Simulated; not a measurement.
# The cost of calculations on Mo3O9

Mo3O9 has 12 atoms, and is taken here with a charge of +1 and with spin multiplicity 2. A run at the PBE0-D4/def2-TZVP level (399 basis functions) needed 10 s, on one NVIDIA H100 GPU and 2 threads of an AMD EPYC 7R13 (Zen 3). Every run below took under a minute.

Neighbour distances: Mo–Mo 3.53 Å, Mo–O 1.69 to 1.90 Å. Single points, computed with an electronic-structure code. Settings: def2-TZVP (399 functions); unrestricted; no search from other starts; core potential. Hardware for each run: one NVIDIA H100 GPU and 2 threads of an AMD EPYC 7R13 (Zen 3).

| Method | Energy (hartree) | Wall time | Notes |
| --- | --- | --- | --- |
| PBE-D4 | −881.60705 | 7.5 s | started from an earlier run |
| B97M-V | −881.91172 | 9.5 s | started from an earlier run |
| PBE0-D4 | −881.28623 | 10 s |  |

No ratio to PBE-D4 is drawn for B97M-V or PBE0-D4, because of different settings or a start from an earlier run.

The PBE0-D4 run was launched with `dft run in.yaml --threads 2 --pin off --events-out ev --progress --plain --max-ram 32768MiB --backend cuda --devices 0, --max-vram 18GiB`.

Times are wall-clock times, each measured once on a shared host, where other jobs can slow it. Other jobs may have used the GPU too. The program was a development build of December 2026, and later builds may differ in speed. Results belong to these settings; their convergence is not shown here.
